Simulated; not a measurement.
# Timings for CHAlN: PBE, CCSDT(Q) and more

CHAlN has 4 atoms, and is taken here as neutral and with spin multiplicity 2. A run at the CCSDT(Q)/cc-pVDZ level (51 basis functions) finished in 2.7 min, on 1 thread of an Arm Neoverse V1. Every run below took under five minutes.

Neighbour distances: Al–C 2.00 Å, C–N 1.21 Å, N–H 1.02 Å. Single points, run with an electronic-structure code.

| Method | Basis | Energy (hartree) | Correlation energy (hartree) | Wall time | Hardware | Notes |
| --- | --- | --- | --- | --- | --- | --- |
| BLYP | cc-pVDZ (51 functions) | −335.78860 | – | 2.4 s | 1 thread, Arm Neoverse V1 | unrestricted |
| PBE | cc-pVDZ (51 functions) | −335.55785 | – | 2.4 s | 1 thread, Arm Neoverse V1 | unrestricted |
| r²SCAN | cc-pVDZ (51 functions) | −335.72153 | – | 7.0 s | 1 thread, Arm Neoverse V1 | unrestricted |
| HF | cc-pVDZ (51 functions) | −334.74835 | – | 2.0 s | 1 thread, Arm Neoverse V1 | unrestricted |
| B3LYP | cc-pVDZ (51 functions) | −335.82650 | – | 2.3 s | 1 thread, Arm Neoverse V1 | unrestricted |
| PBE0 | cc-pVDZ (51 functions) | −335.57872 | – | 2.4 s | 1 thread, Arm Neoverse V1 | unrestricted |
| ωB97M-V | cc-pVDZ (51 functions) | −335.76178 | – | 9.5 s | 1 thread, Arm Neoverse V1 | unrestricted |
| B2PLYP | cc-pVDZ (51 functions) | −335.59384 | – | 3.8 s | 1 thread, Arm Neoverse V1 | 7 frozen orbitals; unrestricted |
| RPA@PBE | cc-pVDZ (51 functions) | −335.25507 | −0.53106 | 4.4 s | 1 thread, Arm Neoverse V1 | 7 frozen orbitals; unrestricted |
| MRCISD+Q(9,9) | cc-pVDZ (51 functions) | −335.10613 | – | 37 s | 1 thread, Arm Neoverse V1 | frozen core; restricted open-shell |
| CCSD(T) | STO-3G (20 functions) | −330.76109 | −0.16248 | 0.18 s | 1 thread, Arm Neoverse V1 | 7 frozen orbitals; unrestricted; no search from other starts |
| CCSD(T) | cc-pVTZ (108 functions) | −335.21308 | −0.43329 | 8.5 s | 1 × NVIDIA H100 + 2 threads, AMD EPYC 7R13 (Zen 3) | 7 frozen orbitals; restricted open-shell; also forces |
| CCSDT(Q) | cc-pVDZ (51 functions) | −335.10993 | −0.36489 | 2.7 min | 1 thread, Arm Neoverse V1 | 7 frozen orbitals; restricted open-shell |

No ratio to PBE/cc-pVDZ is drawn for the higher levels, because of different hardware or settings or searches for a lower state.

Another geometry was used too. Neighbour distances: Al–C 2.00 Å, C–N 1.22 Å, N–H 0.97 Å. The geometry need not be a minimum. Single points, run with an electronic-structure code. Settings: cc-pVDZ (51 functions). Hardware for each run: 1 thread of an Arm Neoverse V1.

| Method | Energy (hartree) | Correlation energy (hartree) | Wall time | Notes |
| --- | --- | --- | --- | --- |
| PBE | −335.55482 | – | 2.4 s | unrestricted |
| MP2 | −335.50027 | −0.32093 | 3.0 s | 7 frozen orbitals; restricted open-shell; scalar-relativistic; also forces |

No ratio is drawn from the two times, since the runs differ in settings.

The CCSDT(Q)/cc-pVDZ run was launched with `dft run in.yaml --threads 1 --pin off --events-out ev --progress --plain --max-ram 2393MiB`.

Times are wall-clock times, each measured once on a shared host, where other jobs can slow it. Other jobs may have used the GPU too. The times of the program are those of a development build of December 2026. Unless noted, its times include a search for a lower state from other starts. Results belong to these settings; their convergence is not shown here.
